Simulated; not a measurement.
# What r²SCAN and HSE06 cost for ZnGa31As32

The system is a supercell of composition ZnGa31As32 with a charge of +1 per cell. A run at the HSE06 level (64 atoms, 1×1×1 shifted k mesh) needed 67 s, on one NVIDIA GB200 GPU and 8 threads of an Arm Neoverse V2. Every run below took under five minutes.

Cell: 64 atoms, edges of 11.320 Å, angles of 90°, 22.67 Å³ per atom. Single points with forces, populations and analysis of states, run with an electronic-structure code. Settings: a 1×1×1 shifted k mesh; no spin polarisation; symmetry off. Each one ran with one NVIDIA GB200 GPU and 8 threads of an Arm Neoverse V2.

| Method | Basis | Gap (eV) | Largest force (eV/Å) | Wall time |
| --- | --- | --- | --- | --- |
| r²SCAN | PAW, 500 eV | none | 0.105 | 5.8 s |
| HSE06 | PAW, 420 eV | – | 0.210 | 67 s |

No cost ratio is given, since the runs differ in settings. At one k point in this cell, the results of HSE06 may be off.

The HSE06 run was launched with `dft run in.yaml --threads 8 --pin off --max-ram 118750MiB --runs-dir r --events-out ev --progress --plain --backend cuda --devices 0, --max-vram 170GiB`.

Times are wall-clock times, each measured once on a host shared with other jobs, which makes it rough. Other jobs may have used the GPU too. The program was a development build of December 2026, and later builds may differ in speed. The 1×1×1 mesh is coarse, and a denser one would cost more. Results belong to these settings; their convergence is not shown here.
